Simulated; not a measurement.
# How long does PBE0 take for AlH5O2?

AlH5O2 has 8 atoms, and is taken here as neutral and with spin multiplicity 1. A geometry optimisation at the PBE0/6-31G* level (59 basis functions) needed 22 s, on 1 thread of an Arm Neoverse V1. Every run below took under a minute.

Neighbour distances at the start: Al–O 1.71 Å, Al–H 1.57 to 1.59 Å, O–H 0.96 to 0.99 Å. No bond of normal length joins AlH3O and H2O, which come within 1.87 Å. Geometry optimisation, computed with an electronic-structure code. Settings: 6-31G* (59 functions). PBE0 took 22 s on 1 thread of an Arm Neoverse V1. Result: energy −395.62545 hartree, dipole 4.70 D.

Neighbour distances at the start: Al–O 1.72 Å, Al–H 1.58 to 1.59 Å, O–H 0.97 to 1.00 Å. No bond of normal length joins AlH3O and H2O, which come within 1.87 Å. Geometry optimisation, run with an electronic-structure code. Settings: def2-SVP (71 functions). PBE-D4 took 44 s on 1 thread of an Arm Neoverse V2. Result: energy −395.44360 hartree, dipole 2.50 D.

The PBE0/6-31G* run was launched with `dft run input.yaml --threads 1 --pin off --max-ram 2048MiB --backend cpu --events-out ev --progress --plain --runs-dir out`.

Each time is the wall time of a single run on a shared host, where other jobs can slow it. The times of the program are those of a development build of December 2026. Unless noted, its times include a search for a lower state from other starts. Results belong to these settings; their convergence is not shown here.
